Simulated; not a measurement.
# What HF and B97M-V cost for C2H8ClInSe

C2H8ClInSe has 13 atoms, and is taken here with a charge of +1 and with spin multiplicity 2. A run at the B97M-V/def2-mTZVPP level (177 basis functions) needed 79 s, on 4 threads of an Arm Neoverse V1. Every run below took under five minutes.

Neighbour distances include: In–Se 3.01 Å, In–Cl 2.41 Å, In–C 2.14 Å, Se–H 1.47 Å. Single points with forces, run with an electronic-structure code. Settings: unrestricted; core potential. Each one ran with 4 threads of an Arm Neoverse V1.

| Method | Basis | Energy (hartree) | Wall time |
| --- | --- | --- | --- |
| B97M-V | def2-mTZVPP (177 functions) | −3132.12500 | 79 s |
| HF | def2-SVPD (204 functions) | −3128.19014 | 83 s |

No cost ratio is given, since the runs differ in settings.

The B97M-V/def2-mTZVPP run was launched with `dft run in.yaml --threads 4 --pin off --events-out ev --progress --plain --max-ram 11315MiB`.

Times are wall-clock times, each measured once on a host shared with other jobs, which makes it rough. The times of the program are those of a development build of December 2026. Unless noted, its times include a search for a lower state from other starts. The results hold for the settings shown, and need not be converged.
